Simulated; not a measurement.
Timings for C3H8Zn: PBE, CCSD(T) and more

C3H8Zn (SMILES CC[CH2][ZnH]) has 12 atoms, and is taken here as neutral and with spin multiplicity 1. A run at the CCSD(T)/def2-TZVPP level (269 basis functions) needed 4.0 min, on 4 threads of an Arm Neoverse V1.

Neighbour distances: Zn–C 1.96 Å, C–C 1.52 to 1.53 Å, Zn–H 1.55 Å, C–H 1.09 to 1.10 Å. Single points, run with an electronic-structure code. Each one ran with 4 threads of an Arm Neoverse V1.

Method     Basis                       Energy (hartree)  Correlation energy (hartree)  HOMO–LUMO gap (eV)  Dipole (D)  Wall time  Notes
PBE-D4     def2-TZVPP (269 functions)  −1898.11635       –                             4.81                0.80        3.1 s      also forces
r²SCAN-D4  def2-TZVPP (269 functions)  −1898.46132       –                             5.40                0.77        6.5 s      also forces
PBE0-D4    def2-TZVPP (269 functions)  −1898.15732       –                             6.65                –           3.7 s
ωB97M-V    def2-TZVPP (269 functions)  −1898.37446       –                             10.15               0.70        14 s       also forces
ωB97X-V    def2-TZVPP (269 functions)  −1898.34918       –                             10.66               –           9.5 s
B2PLYP     def2-TZVPP (269 functions)  −1898.15103       –                             –                   –           7.0 s      12 frozen orbitals
MP2        def2-QZVPP (511 functions)  −1897.24673       −1.12441                      –                   –           28 s       12 frozen orbitals
CCSD(T)    def2-TZVPP (269 functions)  −1897.16045       −1.08502                      –                   –           4.0 min    12 frozen orbitals

At the same numerical settings on the same kind of machine, r²SCAN-D4/def2-TZVPP took about 2.1 times as long as PBE-D4/def2-TZVPP, and ωB97M-V/def2-TZVPP about 4.6 times. No ratio to PBE-D4/def2-TZVPP is drawn for the other higher levels, since the runs differ in settings.

The CCSD(T)/def2-TZVPP run was launched with:
    dft run in.yaml --threads 4 --pin off --events-out ev --progress --plain --max-ram 10444MiB

Times are wall-clock times, each measured once on a host shared with other jobs, which makes it rough. The program was a development build of December 2026, and later builds may differ in speed. Unless noted, its times include a search for a lower state from other starts. The results hold for the settings shown, and need not be converged.
